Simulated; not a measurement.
# Timings for SrBeBr4: PBEsol and r²SCAN

The system is a crystal of composition SrBeBr4. A relaxation of cell and atoms at the r²SCAN+rVV10 level (6 atoms, 6×6×6 k mesh) needed 5.3 min, on 2 threads of an Intel Xeon at 2.5 GHz (Skylake/Cascade Lake). Every run below took under ten minutes.

Starting cell: 6 atoms, space group I4, edges of 6.250 Å, angles of 113.5°, 113.5° and 101.6°, 30.88 Å³ per atom. Relaxation of cell and atoms, computed with an electronic-structure code. Settings: plane waves to 500 eV with PAW; a 6×6×6 k mesh; no spin polarisation. r²SCAN+rVV10 took 5.3 min on 2 threads of an Intel Xeon at 2.5 GHz (Skylake/Cascade Lake). Result: relaxed volume 30.80 Å³/atom, gap 3.00 eV.

Starting cell: 6 atoms, space group P1, edges of 6.305, 6.097 and 6.330 Å, angles of 112.4°, 115° and 101.2°, 30.73 Å³ per atom. Relaxation of cell and atoms, run with an electronic-structure code. Settings: plane waves to 420 eV with PAW; a 4×4×4 k mesh; no spin polarisation. PBEsol took 3.8 min on 2 threads of an Intel Xeon at 2.5 GHz (Skylake/Cascade Lake). Result: relaxed volume 28.67 Å³/atom, gap 4.09 eV.

The r²SCAN+rVV10 run was launched with `dft run input.yaml --threads 2 --pin off --max-ram 2211MiB --backend cpu --events-out ev --progress --plain --runs-dir out`.

Each time is the wall time of a single run on a shared host, where other jobs can slow it. The program was a development build of December 2026, and later builds may differ in speed. Gaps are read on the k mesh, which can miss the band edges. The results hold for the settings shown, and need not be converged.
